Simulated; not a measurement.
# How long does PBE0 take for C64H62?

C64H62 has 126 atoms, and is taken here as neutral and with spin multiplicity 1. A run at the PBE0-D4/def2-SVP level (1206 basis functions) took 10 s, on one NVIDIA H100 GPU and 11 threads of an AMD EPYC 7R13 (Zen 3), building on an earlier run. Every run below took under a minute.

Neighbour distances: C–C 1.53 to 1.59 Å, C–H 1.10 to 1.11 Å. Single points, computed with an electronic-structure code. Settings: no search from other starts; density fitting. Each run used one NVIDIA H100 GPU and 11 threads of an AMD EPYC 7R13 (Zen 3).
- PBE-D4 (def2-SVP, 1206 functions; started from an earlier run): 7.5 s; energy −2471.70617 hartree, HOMO–LUMO gap 5.02 eV
- r²SCAN-D4 (def2-SVP, 1206 functions; started from an earlier run; also forces): 13 s; energy −2473.33799 hartree, HOMO–LUMO gap 5.59 eV
- HF (6-31G, 700 functions): 4.0 s; energy −2458.72148 hartree, HOMO–LUMO gap 13.52 eV
- B3LYP-D4 (6-31G, 700 functions): 6.0 s; energy −2476.06264 hartree, HOMO–LUMO gap 7.02 eV
- PBE0-D4 (def2-SVP, 1206 functions; started from an earlier run): 10 s; energy −2472.11487 hartree, HOMO–LUMO gap 7.02 eV

No ratio to PBE-D4/def2-SVP is drawn for r²SCAN-D4/def2-SVP, B3LYP-D4/6-31G or PBE0-D4/def2-SVP, because of different settings or a start from an earlier run.

The PBE0-D4/def2-SVP run was launched with `dft run in.yaml --threads 11 --pin off --events-out ev --progress --plain --max-ram 110592MiB --backend cuda --devices 0, --max-vram 75GiB`.

Times are wall-clock times, each measured once on a shared host, where other jobs can slow it. The times of the program are those of a development build of December 2026. Results belong to these settings; their convergence is not shown here.
